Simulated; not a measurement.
How long does CCSD(T) take for BH2Te?

BH2Te has 4 atoms, and is taken here as neutral and with spin multiplicity 2. A run at the CCSD(T)/def2-TZVPP level (109 basis functions) needed 19 s, on 2 threads of an Arm Neoverse V2. Every run below took under a minute.

Neighbour distances: B–Te 2.08 Å, Te–H 1.66 Å, B–H 1.19 Å. Single points, computed with an electronic-structure code. Settings: def2-TZVPP (109 functions); unrestricted; core potential. Each one ran with 2 threads of an Arm Neoverse V2.

Method     Energy (hartree)  Correlation energy (hartree)  Wall time  Notes
PBE-D4     −293.95211        –                             1.2 s
r²SCAN-D4  −294.09236        –                             2.9 s
B3LYP-D4   −294.10276        –                             1.4 s
PBE0-D4    −293.97705        –                             1.2 s
ωB97M-V    −293.94845        –                             5.5 s
CCSD(T)    −293.35013        −0.55610                      19 s       5 frozen orbitals

No ratio to PBE-D4 is drawn for the higher levels, because of different settings or searches for a lower state.

The CCSD(T) run was launched with:
    dft run in.yaml --threads 2 --pin off --events-out ev --progress --plain --max-ram 4352MiB

Times are wall-clock times, each measured once on a host shared with other jobs, which makes it rough. The program was a development build of December 2026, and later builds may differ in speed. Unless noted, its times include a search for a lower state from other starts. The results hold for the settings shown, and need not be converged.
